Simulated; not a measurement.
# How long does r²SCAN take for C3H6Al?

C3H6Al has 10 atoms, and is taken here as neutral and with spin multiplicity 2. A run at the r²SCAN-D4/def2-SVP level (90 basis functions) took 3.3 s, on 2 threads of an Arm Neoverse V1. Every run below took under ten seconds.

Neighbour distances: Al–C 2.06 to 2.12 Å, C–C 1.32 to 1.44 Å, Al–H 1.55 Å, C–H 1.08 to 1.09 Å. Single points, computed with an electronic-structure code. Settings: unrestricted. Each one ran with 2 threads of an Arm Neoverse V1.
- r²SCAN-D4 (def2-SVP, 90 functions; no search from other starts): 3.3 s; energy −359.97847 hartree
- HF (STO-3G, 30 functions): 0.18 s; energy −354.57747 hartree

No cost ratio is given, since the runs differ in settings. ⟨S²⟩ of the unrestricted determinant reaches 1.00, against 0.75 for a pure spin state.

The r²SCAN-D4/def2-SVP run was launched with `dft run input.yaml --threads 2 --pin off --max-ram 4350MiB --events-out events.jsonl --progress --plain --runs-dir runs`.

Each time is the wall time of a single run on a host shared with other jobs, which makes it rough. The program was a development build of December 2026, and later builds may differ in speed. Unless noted, its times include a search for a lower state from other starts. The results hold for the settings shown, and need not be converged.
